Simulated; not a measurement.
BSiH3O4Cl2 at 4 levels of theory: results, times and hardware

BSiH3O4Cl2 (SMILES OB(O)O[Si](O)(Cl)Cl) has 11 atoms, and is taken here as neutral and with spin multiplicity 1. A run at the CCSD(T)/def2-SVP level (139 basis functions) took 48 s, on 2 threads of an Arm Neoverse V1. Every run below took under a minute.

Neighbour distances: Si–Cl 2.04 Å, Si–O 1.63 to 1.66 Å, B–O 1.35 to 1.37 Å, O–H 0.96 to 0.97 Å. Single points, computed with an electronic-structure code. Each run used 2 threads of an Arm Neoverse V1.

Method   Basis                       Energy (hartree)  Correlation energy (hartree)  HOMO–LUMO gap (eV)  Dipole (D)  Wall time  Notes
PBE0     def2-SVPD (214 functions)   −1536.46484       –                             8.64                3.46        14 s       also forces
MP2      def2-TZVPP (323 functions)  −1535.93363       −1.52546                      –                   –           16 s       20 frozen orbitals
CCSD(T)  def2-SVP (139 functions)    −1534.80802       −1.23459                      –                   –           48 s       20 frozen orbitals

No ratio to PBE0/def2-SVPD is drawn for MP2/def2-TZVPP or CCSD(T)/def2-SVP, since the runs differ in settings.

Another geometry was used too. Neighbour distances: Si–Cl 2.00 Å, Si–O 1.60 to 1.61 Å, B–O 1.35 to 1.36 Å, O–H 0.96 Å. Single point, run with an electronic-structure code. Settings: def2-SVP (139 functions); no search from other starts. r²SCAN-D4 took 3.9 s on 2 threads of an Arm Neoverse V1. Result: energy −1536.94403 hartree, HOMO–LUMO gap 8.41 eV.

The CCSD(T)/def2-SVP run was launched with:
    dft run input.yaml --threads 2 --pin off --max-ram 6090MiB --events-out events.jsonl --progress --plain --runs-dir runs

Times are wall-clock times, each measured once on a shared host, where other jobs can slow it. The times of the program are those of a development build of December 2026. Unless noted, its times include a search for a lower state from other starts. The results hold for the settings shown, and need not be converged.
